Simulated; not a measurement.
# How long does r²SCAN take for BSiSbNH8?

BSiSbNH8 has 12 atoms, and is taken here with a charge of +1 and with spin multiplicity 1. A run at the r²SCAN-D4/def2-SVP level (112 basis functions) needed 1.8 s, on 2 threads of an Intel Xeon Platinum 8375C (Ice Lake).

Neighbour distances include: Sb–N 2.14 Å, B–N 1.34 Å, Sb–H 1.69 to 1.70 Å, Si–H 1.45 to 1.74 Å. Single points, computed with an electronic-structure code. Hardware for each run: 2 threads of an Intel Xeon Platinum 8375C (Ice Lake).
- r²SCAN-D4 (def2-SVP, 112 functions; no search from other starts; core potential): 1.8 s; energy −613.71995 hartree, HOMO–LUMO gap 3.02 eV
- HF (STO-3G, 54 functions): 0.67 s; energy −6619.56738 hartree

No ratio is drawn from the two times, since the runs differ in settings.

The r²SCAN-D4/def2-SVP run was launched with `dft run input.yaml --threads 2 --pin off --max-ram 4350MiB --events-out events.jsonl --progress --plain --runs-dir runs`.

Each time is the wall time of a single run on a host shared with other jobs, which makes it rough. The times of the program are those of a development build of December 2026. Unless noted, its times include a search for a lower state from other starts. The results hold for the settings shown, and need not be converged.
